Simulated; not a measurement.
Zn35GaO36: results and run times by method

The system is a supercell of composition Zn35GaO36. A run at the HSE06 level (72 atoms, 1×1×1 k mesh) needed 9.7 min, on 8 threads of an AMD EPYC (Zen 3), building on an earlier run. Every run below took under ten minutes.

Cell: 72 atoms, edges of 9.840, 9.840 and 10.588 Å, angles of 90°, 90° and 120°, 12.33 Å³ per atom. Single points with forces, run with an electronic-structure code. Settings: spin-polarised; total moment held. Hardware for each run: 8 threads of an AMD EPYC (Zen 3).

Method  Basis                         k mesh         Gap (eV)  Largest force (eV/Å)  Net moment (μB)  Wall time  Notes
PBE     PAW (an earlier set), 420 eV  2×2×2 shifted  none      0.083                 1.00             4.3 min    started from an earlier run; also populations, field gradients and analysis of states
r²SCAN  PAW (an earlier set), 500 eV  2×2×2 shifted  none      0.111                 1.00             7.8 min
HSE06   PAW (an earlier set), 420 eV  1×1×1          0.30      0.240                 1.00             9.7 min    started from an earlier run; also populations, field gradients and analysis of states

No ratio to PBE is drawn for r²SCAN or HSE06, since the runs differ in settings. At one k point in this cell, the results of HSE06 may be off.

The HSE06 run was launched with:
    dft run input.yaml --threads 8 --pin off --max-ram 19783MiB --backend cpu --events-out ev --progress --plain --runs-dir out

Times are wall-clock times, each measured once on a shared host, where other jobs can slow it. The times of the program are those of a development build of December 2026. With spin, its times can include a search for a lower state. Gaps lie between the cell's highest filled and lowest empty level on the k mesh. The 1×1×1 mesh is coarse, and a denser one would cost more. The results hold for the settings shown, and need not be converged.
